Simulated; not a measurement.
# The cost of calculations on B2Cl4F2

B2Cl4F2 (SMILES F[B-]1(Cl)[Cl+][B-](F)(Cl)[Cl+]1) has 8 atoms, and is taken here as neutral and with spin multiplicity 3, which need not be its ground state. A run at the B2GP-PLYP/def2-TZVPD level (338 basis functions) took 2.3 min, on 4 threads of an Arm Neoverse V1.

Neighbour distances: B–Cl 1.76 to 1.98 Å, B–F 1.32 Å. Single points with forces, run with an electronic-structure code. Each one ran with 4 threads of an Arm Neoverse V1.
- B97M-V (aug-pcseg-2, 384 functions; restricted open-shell; scalar-relativistic): 3.9 min; energy −2095.07776 hartree
- B2GP-PLYP (def2-TZVPD, 338 functions; 24 frozen orbitals; unrestricted; density fitting): 2.3 min; energy −2089.45777 hartree

No cost ratio is given, since the runs differ in settings.

Another geometry was used too. Neighbour distances: B–Cl 1.51 to 2.23 Å, B–F 1.31 to 1.47 Å. The geometry need not be a minimum. Single point, computed with an electronic-structure code. Settings: 6-31++G** (160 functions); unrestricted. revPBE0 took 15 s on 4 threads of an Arm Neoverse V1. Result: energy −2089.68684 hartree.

The B2GP-PLYP/def2-TZVPD run was launched with `dft run in.yaml --threads 4 --pin off --events-out ev --progress --plain --max-ram 11315MiB`.

Each time is the wall time of a single run on a host shared with other jobs, which makes it rough. The program was a development build of December 2026, and later builds may differ in speed. Unless noted, its times include a search for a lower state from other starts. The results hold for the settings shown, and need not be converged.
